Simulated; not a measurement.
# What PBE and r²SCAN cost for La3GeI3

The system is a periodic cell of composition La3GeI3. A run at the r²SCAN level (28 atoms, 4×4×4 k mesh) finished in 12 min, on 2 threads of an Intel Xeon at 2.5 GHz (Skylake/Cascade Lake).

Starting cell: 28 atoms, space group I4_132, edges of 10.915 Å, angles of 109.5°, 35.75 Å³ per atom. Relaxation of the atoms, computed with an electronic-structure code. Further output: populations, fields on a grid and field gradients. Settings: plane waves to 420 eV with PAW; a 4×4×4 k mesh; no spin polarisation. PBE took 14 min on 2 threads of an Intel Xeon at 2.5 GHz (Skylake/Cascade Lake). Result: no gap.

Cell: 28 atoms, space group I4_132, edges of 10.915 Å, angles of 109.5°, 35.75 Å³ per atom. Single point with forces, stress, populations, fields on a grid and field gradients, computed with an electronic-structure code. Settings: plane waves to 500 eV with PAW; a 4×4×4 k mesh; no spin polarisation. r²SCAN took 12 min on 2 threads of an Intel Xeon at 2.5 GHz (Skylake/Cascade Lake). Result: no gap, pressure 1.3 GPa, largest force 0.055 eV/Å.

The r²SCAN run was launched with `dft run input.yaml --threads 2 --pin off --max-ram 5120MiB --backend cpu --events-out ev --progress --plain --runs-dir out`.

Times are wall-clock times, each measured once on a host shared with other jobs, which makes it rough. The program was a development build of December 2026, and later builds may differ in speed. Results belong to these settings; their convergence is not shown here.
